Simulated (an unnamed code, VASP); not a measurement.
# What r²SCAN cost for Be2Sb3P

The system is a crystal of composition Be2Sb3P. A relaxation of cell and atoms at the r²SCAN+rVV10 level (6 atoms, 12×12×4 k mesh) finished in 55 min in VASP, with 1 MPI rank on an AMD EPYC (Zen 5).

Starting cell: 6 atoms, space group P-3m1, edges of 3.745, 3.745 and 9.287 Å, angles of 90°, 90° and 120°, 18.80 Å³ per atom. Relaxation of cell and atoms, run with VASP 6.6.1. Settings: plane waves to 660 eV with PAW (Be, P, Sb); a 12×12×4 k mesh; no spin polarisation. r²SCAN+rVV10 took 55 min with 1 MPI rank on an AMD EPYC (Zen 5). Result: relaxed volume 19.25 Å³/atom, no gap.

The time of r²SCAN+rVV10 includes a first relaxation with PBE, which took 8.3 min.

Starting cell: 6 atoms, space group P-3m1, edges of 4.541, 4.541 and 7.974 Å, angles of 90°, 90° and 120°, 23.73 Å³ per atom. Relaxation of cell and atoms, computed with the unnamed code. Further output: fields on a grid. Settings: plane waves to 420 eV with PAW; a 6×6×4 k mesh; no spin polarisation. PBEsol result: relaxed volume 18.80 Å³/atom, no gap.

Each step of the r²SCAN+rVV10 run was launched with `mpirun -np 1 vasp_std > vasp.out`.

Each time is the wall time of a single run on a host shared with other jobs, which makes it rough. Results belong to these settings; their convergence is not shown here.
